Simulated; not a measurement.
# Nb2Ru at 3 levels of theory: results, times and hardware

The system is a crystal of composition Nb2Ru. A run at the r²SCAN level (3 atoms, 16×16×16 k mesh) took 5.2 min, on 1 thread of an Intel Xeon Platinum 8175M (Skylake).

Cell: 3 atoms, space group Fmmm, edges of 6.995, 6.798 and 2.837 Å, angles of 82°, 74.3° and 23.7°, 16.67 Å³ per atom. Single points with forces and stress, computed with an electronic-structure code. Settings: no spin polarisation.

| Method | Basis | k mesh | Gap (eV) | Pressure (GPa) | Largest force (eV/Å) | Wall time | Hardware | Notes |
| --- | --- | --- | --- | --- | --- | --- | --- | --- |
| PBE | PAW, 420 eV | 12×12×12 | none | 0.0 | 0.008 | 16 s | 1 thread, Arm Neoverse V2 | also fields on a grid |
| PBEsol | PAW, 420 eV | 16×16×16 | none | −7.1 | 0.097 | 2.9 min | 1 thread, Intel Xeon Platinum 8175M (Skylake) | also bands on a path, DOS, Bader charges, populations and fields on a grid |
| r²SCAN | PAW, 500 eV | 16×16×16 | none | −2.6 | 0.122 | 5.2 min | 1 thread, Intel Xeon Platinum 8175M (Skylake) | also bands on a path, DOS, Bader charges and populations |

No ratio to PBE is drawn for r²SCAN, since the runs differ in hardware and settings.

The r²SCAN run was launched with `dft run input.yaml --threads 1 --pin off --max-ram 2560MiB --backend cpu --events-out ev --progress --plain --runs-dir out`.

Each time is the wall time of a single run on a host shared with other jobs, which makes it rough. The program was a development build of December 2026, and later builds may differ in speed. The results hold for the settings shown, and need not be converged.
